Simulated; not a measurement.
# What PBE and CCSD(T) cost for CH4FMoNO2

CH4FMoNO2 has 10 atoms, and is taken here with a charge of +1 and with spin multiplicity 2. A run at the CCSD(T)/def2-TZVPP level (267 basis functions) took 79 s, on one NVIDIA H100 GPU and 2 threads of an AMD EPYC 7R13 (Zen 3). Every run below took under five minutes.

Neighbour distances include: Mo–F 1.86 Å, Mo–O 1.68 to 1.88 Å, Mo–N 1.72 Å, C–N 1.42 Å. Single points, computed with an electronic-structure code. Settings: unrestricted; core potential.

| Method | Basis | Energy (hartree) | Correlation energy (hartree) | Wall time | Hardware | Notes |
| --- | --- | --- | --- | --- | --- | --- |
| PBE-D4 | def2-TZVPP (267 functions) | −413.43032 | – | 15 s | 2 threads, AMD EPYC 7R13 (Zen 3) |  |
| r²SCAN-D4 | def2-TZVPP (267 functions) | −413.62015 | – | 24 s | 2 threads, AMD EPYC 7R13 (Zen 3) |  |
| B3LYP-D4 | def2-TZVPP (267 functions) | −413.75882 | – | 17 s | 2 threads, AMD EPYC 7R13 (Zen 3) |  |
| PBE0-D4 | def2-TZVPP (267 functions) | −413.34298 | – | 19 s | 2 threads, AMD EPYC 7R13 (Zen 3) |  |
| ωB97M-V | def2-TZVPP (267 functions) | −413.50075 | – | 84 s | 2 threads, AMD EPYC 7R13 (Zen 3) |  |
| B2PLYP | def2-TZVPP (267 functions) | −413.41889 | – | 48 s | 2 threads, AMD EPYC 7R13 (Zen 3) | 5 frozen orbitals |
| MP2 | def2-QZVPP (486 functions) | −412.98051 | −1.70764 | 67 s | 1 × NVIDIA H100 + 2 threads, AMD EPYC 7R13 (Zen 3) | 5 frozen orbitals |
| CCSD(T) | def2-TZVPP (267 functions) | −412.94256 | −1.69143 | 79 s | 1 × NVIDIA H100 + 2 threads, AMD EPYC 7R13 (Zen 3) | 5 frozen orbitals |

No ratio to PBE-D4/def2-TZVPP is drawn for the higher levels, because of different hardware or settings or searches for a lower state. ⟨S²⟩ of the unrestricted determinant reaches 1.52, against 0.75 for a pure spin state. The T1 diagnostic reaches 0.057, so coupled cluster is less dependable here than usual.

The CCSD(T)/def2-TZVPP run was launched with `dft run in.yaml --threads 2 --pin off --events-out ev --progress --plain --max-ram 32768MiB --backend cuda --devices 0, --max-vram 18GiB`.

Times are wall-clock times, each measured once on a shared host, where other jobs can slow it. Other jobs may have used the GPU too. The times of the program are those of a development build of December 2026. Unless noted, its times include a search for a lower state from other starts. The results hold for the settings shown, and need not be converged.
